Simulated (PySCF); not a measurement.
# The cost of calculations on C2H5BCl

C2H5BCl (SMILES CC[B]Cl) has 9 atoms, and is taken here as neutral and with spin multiplicity 2. A run at the HSE06/6-31+G* level (86 basis functions) needed 13 s in PySCF, on 1 thread of an Arm Neoverse N1.

Neighbour distances: B–Cl 1.74 Å, C–C 1.52 Å, B–C 1.55 Å, C–H 1.10 to 1.11 Å. Single points, computed with PySCF 2.14.0 (with in-house routines). Settings: unrestricted; density fitting. Each one ran with 1 thread of an Arm Neoverse N1.

| Method | Basis | Energy (hartree) | Dipole (D) | Wall time |
| --- | --- | --- | --- | --- |
| B3LYP-D3(BJ) | def2-SVP (85 functions) | −564.04926 | 1.27 | 4.7 s |
| HSE06 | 6-31+G* (86 functions) | −563.96350 | 1.52 | 13 s |
| M06-2X | def2-TZVP (160 functions) | −564.22107 | 1.38 | 37 s |

No ratio to B3LYP-D3(BJ)/def2-SVP is drawn for HSE06/6-31+G* or M06-2X/def2-TZVP, since the runs differ in settings.

Each time is the wall time of a single run on a host shared with other jobs, which makes it rough. Results belong to these settings; their convergence is not shown here.
